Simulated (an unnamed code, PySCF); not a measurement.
# How long does PBE0 take for C4H11B2N?

C4H11B2N (SMILES BN(B)C1CCC1) has 18 atoms, and is taken here as neutral and with spin multiplicity 1. An NMR calculation at the PBE0/pcSseg-1 level (174 basis functions) needed 20 s in PySCF, on 1 thread of an Arm Neoverse V2.

Neighbour distances include: C–N 1.46 Å, C–C 1.54 Å, B–N 1.41 Å, C–H 1.09 to 1.10 Å. Single points, computed with the unnamed code. Each one ran with 4 threads of an Arm Neoverse V1.
- r²SCAN-D4 (def2-SVP, 153 functions; no search from other starts): energy −263.13896 hartree
- HF (STO-3G, 46 functions): energy −258.58470 hartree

Another geometry was used too. Neighbour distances include: C–N 1.46 Å, B–N 1.42 Å, C–C 1.54 Å, C–H 1.10 Å. NMR calculation, run with PySCF 2.14.0 (with in-house routines). Settings: pcSseg-1 (174 functions); density fitting; continuum solvent, chloroform. PBE0 took 20 s on 1 thread of an Arm Neoverse V2. Result: mean C shielding 148.8 ppm, mean H shielding 27.77 ppm, HOMO–LUMO gap 6.97 eV.

The r²SCAN-D4/def2-SVP run was launched with `dft run input.yaml --threads 4 --pin off --max-ram 7830MiB --events-out events.jsonl --progress --plain --runs-dir runs`.

Each time is the wall time of a single run on a host shared with other jobs, which makes it rough. The unnamed code was a development build of December 2026. The results hold for the settings shown, and need not be converged.
